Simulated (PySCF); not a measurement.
# Timings for C5H8PS: ωB97X and CAM-B3LYP

C5H8PS (SMILES C=C=C=P(C)(C)[S-]) has 15 atoms, and is taken here with a charge of −1 and with spin multiplicity 1. A TDDFT calculation at the CAM-B3LYP/def2-SVPD level (215 basis functions) needed 67 s in PySCF, on 1 thread of an Intel Xeon at 2.7 GHz.

Neighbour distances: P–S 1.99 Å, C–P 1.74 to 1.85 Å, C–C 1.27 to 1.32 Å, C–H 1.08 to 1.09 Å. TDDFT calculation with polarisability, run with PySCF 2.14.0 (with in-house routines). Settings: def2-SVPD (215 functions); density fitting. CAM-B3LYP (6 singlets) took 67 s on 1 thread of an Intel Xeon at 2.7 GHz. Result: lowest singlet excitation 3.69 eV, HOMO–LUMO gap 6.46 eV.

The geometry is the same as above. Single point, run with PySCF 2.14.0 (with in-house routines). Settings: ma-def2-SVP (174 functions); density fitting; continuum solvent, 1,4-dioxane. ωB97X-D3(BJ) took 26 s on 1 thread of an Intel Xeon at 2.7 GHz. Result: energy −934.70410 hartree, HOMO–LUMO gap 8.23 eV.

Each time is the wall time of a single run on a host shared with other jobs, which makes it rough. Results belong to these settings; their convergence is not shown here.
